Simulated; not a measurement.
# Ru3H4: results and run times by method

Ru3H4 has 7 atoms, and is taken here as neutral and with spin multiplicity 5, which need not be its ground state. A run at the RPA@PBE/def2-TZVP level (144 basis functions) needed 8.0 s, on 4 threads of an Arm Neoverse V1, building on an earlier run. Every run below took under five minutes.

Neighbour distances: Ru–Ru 2.31 to 2.39 Å, Ru–H 1.59 to 1.81 Å. Single points, computed with an electronic-structure code. Settings: def2-TZVP (144 functions); unrestricted; no search from other starts; core potential; started from an earlier run. Each run used 4 threads of an Arm Neoverse V1.

| Method | Energy (hartree) | Correlation energy (hartree) | Wall time | Notes |
| --- | --- | --- | --- | --- |
| PBE-D4 | −287.14190 | – | 4.7 s |  |
| r²SCAN-D4 | −287.15290 | – | 12 s |  |
| HF | −284.43086 | – | 8.5 s |  |
| PBE0-D4 | −286.94332 | – | 14 s |  |
| ωB97M-V | −286.64239 | – | 81 s |  |
| ωB97X-V | −286.79361 | – | 66 s |  |
| PBE-QIDH | −286.55679 | – | 18 s | no frozen orbitals |
| RPA@PBE | −286.47914 | −2.28914 | 8.0 s | no frozen orbitals |

No ratio to PBE-D4 is drawn for the higher levels, because of a start from an earlier run. ⟨S²⟩ of the unrestricted determinant reaches 7.47, against 6.00 for a pure spin state.

The RPA@PBE run was launched with `dft run in.yaml --threads 4 --pin off --events-out ev --progress --plain --max-ram 3916MiB`.

Each time is the wall time of a single run on a shared host, where other jobs can slow it. The program was a development build of December 2026, and later builds may differ in speed. The results hold for the settings shown, and need not be converged.
